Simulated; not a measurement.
# The cost of calculations on C5H8BN

C5H8BN (SMILES C#CC=CCBN) has 15 atoms, and is taken here as neutral and with spin multiplicity 1. A run at the CCSD(T)/def2-SVP level (138 basis functions) needed 23 s, on 4 threads of an Arm Neoverse V2. Every run below took under a minute.

Neighbour distances include: C–C 1.22 to 1.49 Å, B–N 1.39 Å, B–C 1.59 Å, N–H 1.01 to 1.02 Å. Single points, run with an electronic-structure code. Each run used 4 threads of an Arm Neoverse V2.

| Method | Basis | Energy (hartree) | Correlation energy (hartree) | Wall time | Notes |
| --- | --- | --- | --- | --- | --- |
| MP2 | def2-TZVPP (329 functions) | −274.30563 | −1.10674 | 7.8 s | 7 frozen orbitals |
| CCSD(T) | def2-SVP (138 functions) | −273.90318 | −1.00775 | 23 s | 7 frozen orbitals |

No ratio is drawn from the two times, since the runs differ in settings.

Another geometry was used too. Neighbour distances include: C–C 1.20 to 1.49 Å, B–N 1.38 Å, B–C 1.60 Å, N–H 1.01 Å. Single point, computed with an electronic-structure code. Settings: def2-SVP (138 functions); no search from other starts. r²SCAN-D4 took 1.7 s on 4 threads of an Arm Neoverse V2. Result: energy −274.52991 hartree.

The CCSD(T)/def2-SVP run was launched with `dft run input.yaml --threads 4 --pin off --max-ram 7830MiB --events-out events.jsonl --progress --plain --runs-dir runs`.

Each time is the wall time of a single run on a host shared with other jobs, which makes it rough. The times of the program are those of a development build of December 2026. Unless noted, its times include a search for a lower state from other starts. The results hold for the settings shown, and need not be converged.
